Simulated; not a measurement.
# LaNi4Ga: results and run times by method

The system is a crystal of composition LaNi4Ga. A relaxation of cell and atoms at the r²SCAN level (6 atoms, 9×9×8 k mesh) finished in 79 s, on 8 threads of an AMD EPYC 7R43 (Zen 3). Every run below took under five minutes.

Starting cell: 6 atoms, space group P-6m2, edges of 5.166, 5.166 and 3.852 Å, angles of 90°, 90° and 120°, 14.84 Å³ per atom. Relaxations of cell and atoms, run with an electronic-structure code. Settings: a 9×9×8 k mesh; no spin polarisation.

| Method | Basis | Relaxed volume (Å³/atom) | Gap (eV) | Wall time | Hardware |
| --- | --- | --- | --- | --- | --- |
| PBE | PAW, 420 eV | 15.14 | none | 14 s | 8 threads, Intel Xeon 6975P-C (Granite Rapids) |
| PBEsol | PAW, 420 eV | 14.41 | none | 12 s | 8 threads, Intel Xeon 6975P-C (Granite Rapids) |
| r²SCAN | PAW, 500 eV | 14.71 | none | 79 s | 8 threads, AMD EPYC 7R43 (Zen 3) |

No ratio to PBE is drawn for r²SCAN, since the runs differ in hardware and settings.

The r²SCAN run was launched with `dft run input.yaml --threads 8 --pin off --max-ram 14336MiB --backend cpu --events-out ev --progress --plain --runs-dir out`.

Each time is the wall time of a single run on a shared host, where other jobs can slow it. The program was a development build of December 2026, and later builds may differ in speed. The results hold for the settings shown, and need not be converged.
